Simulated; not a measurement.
# C4H8O2Si: results and run times by method

C4H8O2Si (SMILES O=CC1COC1[SiH3]) has 15 atoms, and is taken here as neutral and with spin multiplicity 1. A run at the r²SCAN-D4/def2-SVP level (142 basis functions) finished in 2.3 s, on 2 threads of an Intel Xeon 6975P-C (Granite Rapids).

Neighbour distances include: Si–C 1.91 Å, C–O 1.20 to 1.44 Å, C–C 1.49 to 1.55 Å, Si–H 1.45 to 1.47 Å. Single points, computed with an electronic-structure code. Hardware for each run: 2 threads of an Intel Xeon 6975P-C (Granite Rapids).

| Method | Basis | Energy (hartree) | HOMO–LUMO gap (eV) | Wall time | Notes |
| --- | --- | --- | --- | --- | --- |
| r²SCAN-D4 | def2-SVP (142 functions) | −596.58697 | 3.62 | 2.3 s | no search from other starts |
| HF | STO-3G (47 functions) | −587.52332 | – | 0.24 s |  |

No cost ratio is given, since the runs differ in settings.

The r²SCAN-D4/def2-SVP run was launched with `dft run input.yaml --threads 2 --pin off --max-ram 5220MiB --events-out events.jsonl --progress --plain --runs-dir runs`.

Times are wall-clock times, each measured once on a host shared with other jobs, which makes it rough. The program was a development build of December 2026, and later builds may differ in speed. Unless noted, its times include a search for a lower state from other starts. Results belong to these settings; their convergence is not shown here.
